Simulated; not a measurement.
# How long does HSE06 take for Hf32O63Br?

The system is a supercell of composition Hf32O63Br with a charge of −1 per cell. A run at the HSE06 level (96 atoms, 1×1×1 shifted k mesh) needed 55 s, on one NVIDIA GB200 GPU and 8 threads of an Arm Neoverse V2. Every run below took under a minute.

Cell: 96 atoms, edges of 10.192, 10.353 and 10.541 Å, angles of 90°, 99.6° and 90°, 11.42 Å³ per atom. Single point with forces, populations and analysis of states, run with an electronic-structure code. Settings: plane waves to 420 eV with PAW; a 1×1×1 shifted k mesh; no spin polarisation; symmetry off. HSE06 took 55 s on one NVIDIA GB200 GPU and 8 threads of an Arm Neoverse V2. Result: gap 0.85 eV, largest force 0.518 eV/Å.

The forces show that the atoms are well away from equilibrium.

Starting cell: 96 atoms, edges of 10.192, 10.353 and 10.541 Å, angles of 90°, 99.6° and 90°, 11.42 Å³ per atom. Its atoms' positions may differ from those above. Relaxation of the atoms, computed with an electronic-structure code. Further output: populations. Settings: plane waves to 420 eV with PAW; a 1×1×1 shifted k mesh; no spin polarisation; symmetry off. PBEsol took 14 s on one NVIDIA GB200 GPU and 8 threads of an Arm Neoverse V2. Result: gap 0.40 eV.

The HSE06 run was launched with `dft run in.yaml --threads 8 --pin off --max-ram 118750MiB --runs-dir r --events-out ev --progress --plain --backend cuda --devices 0, --max-vram 170GiB`.

Each time is the wall time of a single run on a shared host, where other jobs can slow it. Other jobs may have used the GPU too. The program was a development build of December 2026, and later builds may differ in speed. Gaps lie between the cell's highest filled and lowest empty level on the k mesh. The results hold for the settings shown, and need not be converged.
